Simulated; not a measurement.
# How long does CCSD(T) take for C3H5O?

C3H5O has 9 atoms, and is taken here with a charge of +1 and with spin multiplicity 1. A run at the CCSD(T)/def2-TZVPP level (194 basis functions) finished in 56 s, on 2 threads of an Arm Neoverse V1. Every run below took under a minute.

Neighbour distances: C–O 1.20 to 1.50 Å, C–C 1.28 Å, C–H 1.09 Å. Single points, run with an electronic-structure code. Settings: def2-TZVPP (194 functions). Each one ran with 2 threads of an Arm Neoverse V1.

| Method | Energy (hartree) | Correlation energy (hartree) | HOMO–LUMO gap (eV) | Wall time | Notes |
| --- | --- | --- | --- | --- | --- |
| PBE-D4 | −192.02731 | – | – | 1.8 s |  |
| r²SCAN-D4 | −192.14928 | – | – | 3.3 s |  |
| B3LYP-D4 | −192.27182 | – | – | 2.5 s |  |
| PBE0-D4 | −192.03393 | – | 6.65 | 2.2 s |  |
| ωB97M-V | −192.17700 | – | – | 7.5 s |  |
| CCSD(T) | −191.86636 | −0.75108 | – | 56 s | 4 frozen orbitals |

With matching settings and hardware, r²SCAN-D4 took about 1.9 times as long as PBE-D4, ωB97M-V about 4.3 times and CCSD(T) about 32 times.

The CCSD(T) run was launched with `dft run in.yaml --threads 2 --pin off --events-out ev --progress --plain --max-ram 4352MiB`.

Times are wall-clock times, each measured once on a shared host, where other jobs can slow it. The program was a development build of December 2026, and later builds may differ in speed. Unless noted, its times include a search for a lower state from other starts. The results hold for the settings shown, and need not be converged.
